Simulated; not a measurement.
# What PBE and CCSDT(Q) cost for Ga2AlH

Ga2AlH has 4 atoms, and is taken here as neutral and with spin multiplicity 3, which need not be its ground state. A run at the CCSDT(Q)/cc-pVTZ level (134 basis functions) needed 82 s, on one NVIDIA H100 GPU and 2 threads of an AMD EPYC 7R13 (Zen 3). Every run below took under five minutes.

Neighbour distances: Ga–Ga 2.84 Å, Ga–Al 2.46 to 2.56 Å, Ga–H 1.59 Å. Single points, run with an electronic-structure code.

| Method | Basis | Energy (hartree) | Correlation energy (hartree) | Wall time | Hardware | Notes |
| --- | --- | --- | --- | --- | --- | --- |
| PBE | cc-pVTZ (134 functions) | −4092.06309 | – | 8.0 s | 1 × NVIDIA H100 + 2 threads, AMD EPYC 7R13 (Zen 3) | unrestricted |
| r²SCAN | cc-pVTZ (134 functions) | −4092.72623 | – | 4.2 s | 1 × NVIDIA H100 + 2 threads, AMD EPYC 7R13 (Zen 3) | unrestricted |
| HF | cc-pVTZ (134 functions) | −4089.04083 | – | 31 s | 1 thread, AMD EPYC 7R13 (Zen 3) | unrestricted |
| B3LYP | cc-pVTZ (134 functions) | −4092.89739 | – | 8.0 s | 1 × NVIDIA H100 + 2 threads, AMD EPYC 7R13 (Zen 3) | unrestricted |
| PBE0 | cc-pVTZ (134 functions) | −4092.15875 | – | 4.4 s | 1 × NVIDIA H100 + 2 threads, AMD EPYC 7R13 (Zen 3) | unrestricted |
| ωB97M-V | cc-pVTZ (134 functions) | −4092.54445 | – | 10 s | 1 × NVIDIA H100 + 2 threads, AMD EPYC 7R13 (Zen 3) | unrestricted |
| B2PLYP | cc-pVTZ (134 functions) | −4091.82667 | – | 10 s | 1 × NVIDIA H100 + 2 threads, AMD EPYC 7R13 (Zen 3) | 33 frozen orbitals; unrestricted |
| MP2 | cc-pVDZ (77 functions) | −4089.03678 | −0.14464 | 6.0 s | 1 thread, AMD EPYC 9R45 (Zen 5) | 33 frozen orbitals; unrestricted |
| RPA@PBE | cc-pVTZ (134 functions) | −4089.36513 | −0.37820 | 11 s | 1 × NVIDIA H100 + 2 threads, AMD EPYC 7R13 (Zen 3) | 33 frozen orbitals; unrestricted |
| SC-NEVPT2(10,10) | cc-pVDZ (77 functions) | −4089.04989 | – | 32 s | 1 thread, AMD EPYC 9R45 (Zen 5) | frozen core; restricted open-shell |
| CCSD(T) | cc-pVTZ (134 functions) | −4089.26333 | −0.22250 | 26 s | 1 × NVIDIA H100 + 2 threads, AMD EPYC 7R13 (Zen 3) | 33 frozen orbitals; unrestricted |
| CCSDT(Q) | cc-pVTZ (134 functions) | −4089.26705 | −0.22622 | 82 s | 1 × NVIDIA H100 + 2 threads, AMD EPYC 7R13 (Zen 3) | 33 frozen orbitals; unrestricted |

No ratio to PBE/cc-pVTZ is drawn for the higher levels, because of different hardware or settings or searches for a lower state. ⟨S²⟩ of the unrestricted determinant reaches 2.31, against 2.00 for a pure spin state. CCSDT(Q)/cc-pVTZ lies 3.72 millihartree below CCSD(T)/cc-pVTZ. The T1 diagnostic reaches 0.074, so coupled cluster is less dependable here than usual.

The CCSDT(Q)/cc-pVTZ run was launched with `dft run in.yaml --threads 2 --pin off --events-out ev --progress --plain --max-ram 24576MiB --backend cuda --devices 0, --max-vram 18GiB`.

Each time is the wall time of a single run on a host shared with other jobs, which makes it rough. Other jobs may have used the GPU too. The program was a development build of December 2026, and later builds may differ in speed. Unless noted, its times include a search for a lower state from other starts. Results belong to these settings; their convergence is not shown here.
